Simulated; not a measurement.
# Na31MoF32 at 2 levels of theory: results, times and hardware

The system is a supercell of composition Na31MoF32 with a charge of +1 per cell. A run at the HSE06 level (64 atoms, 1×1×1 shifted k mesh) took 42 s, on one NVIDIA GB300 GPU and 8 threads of an Arm Neoverse V2.

Cell: 64 atoms, edges of 9.260 Å, angles of 90°, 12.41 Å³ per atom. Single point with forces, populations and analysis of states, computed with an electronic-structure code. Settings: plane waves to 420 eV with PAW; a 1×1×1 shifted k mesh; spin-polarised; symmetry off. HSE06 took 42 s on one NVIDIA GB300 GPU and 8 threads of an Arm Neoverse V2. Result: gap 2.45 eV, largest force 0.124 eV/Å, net moment 2.00 μB.

Starting cell: 64 atoms, edges of 9.260 Å, angles of 90°, 12.41 Å³ per atom. Its atoms' positions may differ from those above. Relaxation of the atoms, run with an electronic-structure code. Further output: populations. Settings: plane waves to 420 eV with PAW; a 1×1×1 shifted k mesh; no spin polarisation; symmetry off. PBEsol took 4.1 s on one NVIDIA GB200 GPU and 8 threads of an Arm Neoverse V2. Result: no gap.

The HSE06 run was launched with `dft run in.yaml --threads 8 --pin off --max-ram 118750MiB --runs-dir r --events-out ev --progress --plain --backend cuda --devices 0,`.

Times are wall-clock times, each measured once on a host shared with other jobs, which makes it rough. Other jobs may have used the GPU too. The program was a development build of December 2026, and later builds may differ in speed. With spin, its times can include a search for a lower state. Gaps lie between the cell's highest filled and lowest empty level on the k mesh. The 1×1×1 mesh is coarse, and a denser one would cost more. The results hold for the settings shown, and need not be converged.
